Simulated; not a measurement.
# C2H2BCl: results and run times by method

C2H2BCl has 6 atoms, and is taken here as neutral and with spin multiplicity 1. A run at the PBE0-D4/def2-TZVP level (142 basis functions) finished in 6.6 s, on 1 thread of an Arm Neoverse N1. Every run below took under ten seconds.

Neighbour distances: C–C 1.21 Å, B–C 1.47 Å, C–H 1.07 Å, B–H 1.19 Å. No bond of normal length joins C2H2B and Cl, which come within 2.44 Å. Single point with forces, run with an electronic-structure code. Settings: def2-TZVP (142 functions). PBE0-D4 took 6.6 s on 1 thread of an Arm Neoverse N1. Result: energy −562.11989 hartree, dipole 5.06 D.

Another geometry was used too. Neighbour distances: C–C 1.19 Å, B–C 1.49 Å, C–H 1.06 Å, B–H 1.18 Å. No bond of normal length joins C2H2B and Cl, which come within 2.46 Å. Single point with forces, run with an electronic-structure code. Settings: def2-TZVP (142 functions). HF took 2.1 s on 1 thread of an Arm Neoverse V2. Result: energy −561.03048 hartree, dipole 5.71 D.

The PBE0-D4 run was launched with `dft run input.yaml --threads 1 --pin off --max-ram 2560MiB --backend cpu --events-out ev --progress --plain --runs-dir out`.

Times are wall-clock times, each measured once on a shared host, where other jobs can slow it. The program was a development build of December 2026, and later builds may differ in speed. Unless noted, its times include a search for a lower state from other starts. Results belong to these settings; their convergence is not shown here.
